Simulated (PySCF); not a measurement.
# How long does PBE0 take for C6H8NP?

C6H8NP (SMILES Cc1cnpc(C)c1) has 16 atoms, and is taken here as neutral and with spin multiplicity 1. An NMR calculation at the PBE0/pcSseg-2 level (407 basis functions) needed 2.9 min in PySCF, on 2 threads of an Intel Xeon at 2.5 GHz. Every run below took under five minutes.

Neighbour distances include: P–N 1.64 Å, C–P 1.73 Å, C–N 1.31 Å, C–C 1.39 to 1.50 Å. NMR calculations, computed with PySCF 2.14.0 (with in-house routines). Settings: pcSseg-2 (407 functions); density fitting. Hardware for each run: 2 threads of an Intel Xeon at 2.5 GHz.

| Method | Mean C shielding (ppm) | Mean H shielding (ppm) | HOMO–LUMO gap (eV) | Wall time | Notes |
| --- | --- | --- | --- | --- | --- |
| KT3 | 76.7 | 27.62 | 3.41 | 3.3 min |  |
| B97-2 | 72.3 | 27.55 | 5.08 | 2.5 min |  |
| PBE0 | 70.8 | 27.42 | 5.34 | 2.9 min | also field gradients |
| ωB97X-D | 69.6 | 27.54 | 8.69 | 3.7 min |  |

At the same numerical settings on the same kind of machine, ωB97X-D took about 1.1 times as long as KT3. No ratio to KT3 is drawn for PBE0, since the runs differ in settings.

Times are wall-clock times, each measured once on a host shared with other jobs, which makes it rough. The results hold for the settings shown, and need not be converged.
